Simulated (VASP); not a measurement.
# ZrW11S24: results and run times by method

The system is a supercell of composition ZrW11S24. A run at the r²SCAN level (36 atoms, 4×3×2 k mesh) needed 8.0 min in VASP, on one NVIDIA H100 GPU and 1 MPI rank on an Intel Xeon Platinum 8481C (Sapphire Rapids). Every run below took under ten minutes.

Cell: 36 atoms, edges of 6.360, 9.540 and 12.500 Å, angles of 90°, 90° and 120°, 18.24 Å³ per atom. Single points with forces and stress, computed with VASP 6.6.1. Settings: plane waves to 520 eV with PAW (S, W_sv, Zr_sv); a 4×3×2 k mesh; no spin polarisation. Each one ran with one NVIDIA H100 GPU and 1 MPI rank on an Intel Xeon Platinum 8481C (Sapphire Rapids).

| Method | Gap (eV) | Pressure (GPa) | Largest force (eV/Å) | Wall time | Notes |
| --- | --- | --- | --- | --- | --- |
| PBE | none | 3.6 | 0.029 | 2.7 min |  |
| r²SCAN | none | 2.0 | 0.282 | 8.0 min | also field gradients |

No ratio is drawn from the two times, since the runs differ in settings. The time of r²SCAN includes a first step with PBE, which took 2.1 min.

Each step of the r²SCAN run was launched with `mpirun -np 1 vasp_std > vasp.out`.

Times are wall-clock times, each measured once on a host shared with other jobs, which makes it rough. Results belong to these settings; their convergence is not shown here.
